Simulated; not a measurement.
C5H4ClNO: results and run times by method

C5H4ClNO (SMILES C=Cc1coc(Cl)n1) has 12 atoms, and is taken here as neutral and with spin multiplicity 1. A run at the CCSD(T)/def2-SVP level (136 basis functions) needed 75 s, on 2 threads of an Intel Xeon at 2.5 GHz (Skylake/Cascade Lake).

Neighbour distances include: C–Cl 1.71 Å, C–O 1.35 to 1.37 Å, C–N 1.29 to 1.40 Å, C–C 1.34 to 1.46 Å. Single points, computed with an electronic-structure code. Each run used 2 threads of an Intel Xeon at 2.5 GHz (Skylake/Cascade Lake).

Method   Basis                       Energy (hartree)  Correlation energy (hartree)  Wall time  Notes
MP2      def2-TZVPP (315 functions)  −781.96337        −1.39794                      38 s       12 frozen orbitals
CCSD(T)  def2-SVP (136 functions)    −781.24984        −1.21129                      75 s       12 frozen orbitals

No cost ratio is given, since the runs differ in settings.

Another geometry was used too. Neighbour distances include: C–Cl 1.68 Å, C–O 1.34 to 1.36 Å, C–N 1.29 to 1.38 Å, C–C 1.33 to 1.44 Å. Single point, run with an electronic-structure code. Settings: def2-SVP (136 functions); no search from other starts. r²SCAN-D4 took 5.4 s on 2 threads of an Intel Xeon at 2.5 GHz (Skylake/Cascade Lake). Result: energy −782.48317 hartree, HOMO–LUMO gap 4.32 eV.

The CCSD(T)/def2-SVP run was launched with:
    dft run input.yaml --threads 2 --pin off --max-ram 5220MiB --events-out events.jsonl --progress --plain --runs-dir runs

Times are wall-clock times, each measured once on a host shared with other jobs, which makes it rough. The times of the program are those of a development build of December 2026. Unless noted, its times include a search for a lower state from other starts. Results belong to these settings; their convergence is not shown here.
